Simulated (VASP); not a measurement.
# Timings for Si: PBEsol and PBE0

The system is a periodic cell of composition Si. A run at the PBE0 level (16 atoms, 2×2×2 shifted k mesh) needed 18 min in VASP, with 1 MPI rank on an Intel Xeon.

Cell: 16 atoms, space group P1, edges of 7.730 Å, angles of 60°, 20.41 Å³ per atom. Single points with forces and stress, run with VASP 6.6.1. Settings: a 2×2×2 shifted k mesh; no spin polarisation; symmetry off. Each run used 1 MPI rank on an Intel Xeon.
- PBEsol (plane waves to 500 eV with PAW (Si)): 76 s; gap 0.40 eV, pressure 1.8 GPa, largest force 5.153 eV/Å
- PBE0 (plane waves to 400 eV with PAW (Si); PRECFOCK = Fast; also fields on a grid): 18 min; gap 1.70 eV, pressure 1.4 GPa, largest force 5.502 eV/Å

No ratio is drawn from the two times, since the runs differ in settings. The forces show that the atoms are well away from equilibrium. The time of PBE0 includes a first step with PBE, which took 98 s.

Each step of the PBE0 run was launched with `mpirun -np 1 vasp_std > vasp.out`.

Each time is the wall time of a single run on a shared host, where other jobs can slow it. Gaps are read on the k mesh, which can miss the band edges. Results belong to these settings; their convergence is not shown here.
